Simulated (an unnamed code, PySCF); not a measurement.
# What r²SCAN cost for C4H9BF2S

C4H9BF2S (SMILES CSCC(C)B(F)F) has 17 atoms, and is taken here as neutral and with spin multiplicity 1. An NMR calculation at the PBE0/pcSseg-1 level (188 basis functions) finished in PySCF.

Neighbour distances include: C–S 1.81 to 1.82 Å, B–F 1.32 Å, C–C 1.53 to 1.54 Å, B–C 1.59 Å. Single points, computed with the unnamed code. Each run used 4 threads of an Arm Neoverse V1.
- r²SCAN-D4 (def2-SVP, 161 functions; no search from other starts): 2.5 s; energy −780.06328 hartree
- HF (STO-3G, 53 functions): 0.24 s; energy −768.63668 hartree

No ratio is drawn from the two times, since the runs differ in settings.

Neighbour distances include: C–S 1.81 to 1.82 Å, B–F 1.32 Å, C–C 1.53 to 1.54 Å, B–C 1.59 Å. NMR calculation with field gradients, computed with PySCF 2.14.0 (with in-house routines). Settings: pcSseg-1 (188 functions); density fitting; PBE0. Result: mean C shielding 162.6 ppm, mean H shielding 29.90 ppm, HOMO–LUMO gap 6.59 eV.

The r²SCAN-D4/def2-SVP run was launched with `dft run input.yaml --threads 4 --pin off --max-ram 7830MiB --events-out events.jsonl --progress --plain --runs-dir runs`.

Times are wall-clock times, each measured once on a shared host, where other jobs can slow it. The times of the unnamed code are those of a development build of December 2026. Unless noted, its times include a search for a lower state from other starts. The results hold for the settings shown, and need not be converged.
